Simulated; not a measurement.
# How long does r²SCAN take for CH3AlGeSi?

CH3AlGeSi has 7 atoms, and is taken here as neutral and with spin multiplicity 1. A run at the r²SCAN-D4/def2-SVP level (97 basis functions) needed 4.8 s, on 1 thread of an Intel Xeon at 2.5 GHz (Skylake/Cascade Lake). Every run below took under ten seconds.

Neighbour distances include: Ge–Si 2.42 Å, Ge–C 1.91 Å, Al–Si 2.43 Å, Si–C 1.99 Å. Single points, run with an electronic-structure code. Each one ran with 1 thread of an Intel Xeon at 2.5 GHz (Skylake/Cascade Lake).

| Method | Basis | Energy (hartree) | HOMO–LUMO gap (eV) | Wall time | Notes |
| --- | --- | --- | --- | --- | --- |
| r²SCAN-D4 | def2-SVP (97 functions) | −2648.20927 | 1.62 | 4.8 s | no search from other starts |
| HF | STO-3G (44 functions) | −2615.36606 | – | 1.1 s |  |

No ratio is drawn from the two times, since the runs differ in settings.

The r²SCAN-D4/def2-SVP run was launched with `dft run input.yaml --threads 1 --pin off --max-ram 2610MiB --events-out events.jsonl --progress --plain --runs-dir runs`.

Each time is the wall time of a single run on a shared host, where other jobs can slow it. The program was a development build of December 2026, and later builds may differ in speed. Unless noted, its times include a search for a lower state from other starts. The results hold for the settings shown, and need not be converged.
